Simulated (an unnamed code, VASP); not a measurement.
SrHfN2 at 7 levels of theory: results, times and hardware

The system is a crystal of composition SrHfN2. A run at the G₀W₀@PBE level (4 atoms, 6×6×2 k mesh) finished in 26 min in the unnamed code, on 2 threads of an Arm Neoverse V2.

Cell: 4 atoms, space group P3m1, edges of 3.683, 3.683 and 6.212 Å, angles of 90°, 90° and 120°, 18.24 Å³ per atom. Single points, computed with the unnamed code. Settings: no spin polarisation.

Method      Basis        k mesh   Gap (eV)  Pressure (GPa)  Largest force (eV/Å)  Wall time  Hardware                                              Notes
PBE         PAW, 420 eV  12×12×4  1.57      1.8             0.371                 16 s       2 threads, Arm Neoverse V1                            also forces, stress and bands on a path
r²SCAN      PAW, 500 eV  6×6×4    1.91      0.0             0.001                 6.6 s      2 threads, Arm Neoverse V1                            also forces and stress
HSE06       PAW, 420 eV  6×6×2    2.46      −0.1            0.205                 67 s       4 threads, Intel Xeon Platinum 8259CL (Cascade Lake)  also forces, stress, bands on a path and fields on a grid
HSE06       PAW, 420 eV  6×6×4    2.46      −0.1            0.183                 2.4 min    2 threads, Arm Neoverse V1                            also forces, stress, bands on a path and fields on a grid
PBE0        PAW, 420 eV  6×6×4    3.15      −0.1            0.193                 2.3 min    2 threads, Arm Neoverse V1                            also forces, stress and bands on a path
G₀W₀@HSE06  PAW, 420 eV  6×6×2    2.56      –               –                     7.6 min    2 threads, Arm Neoverse V2                            274 empty bands; screening to 140 eV; contour deformation
G₀W₀@PBE    PAW, 420 eV  6×6×2    2.23      –               –                     26 min     2 threads, Arm Neoverse V2                            504 empty bands; screening to 210 eV; contour deformation

No ratio to PBE is drawn for the higher levels, since the runs differ in hardware or settings. The 2.56 eV of G₀W₀@HSE06 is a quasiparticle gap; its starting point has 2.46 eV.

Starting cell: 4 atoms, space group P3m1, edges of 3.703, 3.703 and 6.237 Å, angles of 90°, 90° and 120°, 18.51 Å³ per atom. Relaxations of cell and atoms, run with VASP 6.6.1. Settings: a 12×12×4 k mesh; no spin polarisation. Each one ran with 1 MPI rank on an AMD EPYC (Zen 5).

Method  Basis                          Relaxed volume (Å³/atom)  Gap (eV)
LDA     PAW (Hf_pv, N, Sr_sv), 600 eV  17.40                     1.58
r²SCAN  PAW (Hf_pv, N, Sr_sv), 660 eV  18.24                     1.91

r²SCAN includes a first relaxation with PBE.

Starting cell: 4 atoms, space group P3m1, edges of 3.683, 3.683 and 6.212 Å, angles of 90°, 90° and 120°, 18.24 Å³ per atom. Relaxation of cell and atoms, run with the unnamed code. Further output: fields on a grid. Settings: plane waves to 420 eV with PAW; a 6×6×4 k mesh; no spin polarisation. HSE06 took 5.4 min on 2 threads of an Arm Neoverse V1. Result: relaxed volume 18.25 Å³/atom, gap 2.51 eV.

The G₀W₀@PBE run was launched with:
    dft run input.yaml --threads 2 --pin off --max-ram 3686MiB --backend cpu --events-out ev --progress --plain --runs-dir out

Each time is the wall time of a single run on a shared host, where other jobs can slow it. The times of the unnamed code are those of a development build of December 2026. Gaps are read on the k mesh, which can miss the band edges. The results hold for the settings shown, and need not be converged.
